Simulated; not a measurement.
# How long does r²SCAN take for Y3TaF2?

The system is a crystal of composition Y3TaF2. A run at the r²SCAN level (12 atoms, 12×12×2 k mesh) needed 2.0 min, on 1 thread of an Intel Xeon Platinum 8375C (Ice Lake). Every run below took under five minutes.

Cell: 12 atoms, space group P-3m1, edges of 3.450, 3.450 and 23.430 Å, angles of 90°, 90° and 120°, 20.12 Å³ per atom. Single points with forces and stress, run with an electronic-structure code. Settings: no spin polarisation. Hardware for each run: 1 thread of an Intel Xeon Platinum 8375C (Ice Lake).

| Method | Basis | k mesh | Gap (eV) | Pressure (GPa) | Largest force (eV/Å) | Wall time |
| --- | --- | --- | --- | --- | --- | --- |
| PBE | PAW, 420 eV | 6×6×1 | none | 0.2 | 0.059 | 7.3 s |
| r²SCAN | PAW, 500 eV | 12×12×2 | none | −1.4 | 0.119 | 2.0 min |

No cost ratio is given, since the runs differ in settings.

The r²SCAN run was launched with `dft run input.yaml --threads 1 --pin off --max-ram 2560MiB --backend cpu --events-out ev --progress --plain --runs-dir out`.

Each time is the wall time of a single run on a shared host, where other jobs can slow it. The program was a development build of December 2026, and later builds may differ in speed. Results belong to these settings; their convergence is not shown here.
